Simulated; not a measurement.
# TiN4H10O: results and run times by method

TiN4H10O has 16 atoms, and is taken here as neutral and with spin multiplicity 1. A run at the CCSD(T)/def2-TZVPP level took 6.9 min, on 8 threads of an Intel Xeon 6975P-C (Granite Rapids). Every run below took under ten minutes.

Neighbour distances: Ti–O 2.55 Å, Ti–N 1.86 to 1.93 Å, O–H 0.97 to 0.98 Å, N–H 1.01 to 1.02 Å. Single points, computed with an electronic-structure code. Settings: def2-TZVPP. Hardware for each run: 8 threads of an Intel Xeon 6975P-C (Granite Rapids).

| Method | Energy (hartree) | Dipole (D) | Wall time | Notes |
| --- | --- | --- | --- | --- |
| PBE-D4 | −1149.45316 | 1.69 | 2.0 s | also forces |
| r²SCAN-D4 | −1149.82199 | 1.69 | 3.3 s | also forces |
| B3LYP-D4 | −1150.04685 | 1.71 | 4.2 s | also forces |
| PBE0-D4 | −1149.46148 | 1.69 | 4.2 s | also forces |
| ωB97M-V | −1149.80868 | 1.65 | 7.0 s | also forces |
| PBE-QIDH | −1149.29715 | – | 5.0 s |  |
| MP2 | −1148.72022 | – | 4.4 s |  |
| CCSD(T) | −1148.82253 | – | 6.9 min |  |

On like hardware and at like settings, r²SCAN-D4 took about 1.6 times as long as PBE-D4, and ωB97M-V about 3.4 times. No ratio to PBE-D4 is drawn for PBE-QIDH, MP2 or CCSD(T), since the runs differ in settings.

The CCSD(T) run was launched with `dft run input.yaml --threads 8 --pin off --max-ram 24576MiB --backend cpu --events-out ev --progress --plain --runs-dir out`.

Each time is the wall time of a single run on a host shared with other jobs, which makes it rough. The times of the program are those of a development build of December 2026. Unless noted, its times include a search for a lower state from other starts. The results hold for the settings shown, and need not be converged.
